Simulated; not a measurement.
# RbCrH3: results and run times by method

The system is a crystal of composition RbCrH3. A run at the r²SCAN level (10 atoms, 6×6×8 k mesh) took 2.1 min, on 1 thread of an Intel Xeon 6975P-C (Granite Rapids). Every run below took under five minutes.

Cell: 10 atoms, space group P6_3/mmc, edges of 6.124, 6.124 and 4.737 Å, angles of 90°, 90° and 120°, 15.38 Å³ per atom. Single points with forces, stress and populations, run with an electronic-structure code. Settings: a 6×6×8 k mesh; spin-polarised. Each one ran with 1 thread of an Intel Xeon 6975P-C (Granite Rapids).

| Method | Basis | Gap (eV) | Pressure (GPa) | Largest force (eV/Å) | Net moment (μB) | Wall time | Notes |
| --- | --- | --- | --- | --- | --- | --- | --- |
| PBE | PAW, 420 eV | none | 0.0 | 0.000 | 4.00 | 1.8 min | started from an earlier run; also bands on a path, DOS, Bader charges and fields on a grid |
| r²SCAN | PAW, 500 eV | none | −0.6 | 0.039 | 4.00 | 2.1 min |  |

No cost ratio is given, since the runs differ in settings.

The r²SCAN run was launched with `dft run input.yaml --threads 1 --pin off --max-ram 2560MiB --backend cpu --events-out ev --progress --plain --runs-dir out`.

Times are wall-clock times, each measured once on a host shared with other jobs, which makes it rough. The program was a development build of December 2026, and later builds may differ in speed. With spin, its times can include a search for a lower state. Some runs may not have reached the lowest state. Results belong to these settings; their convergence is not shown here.
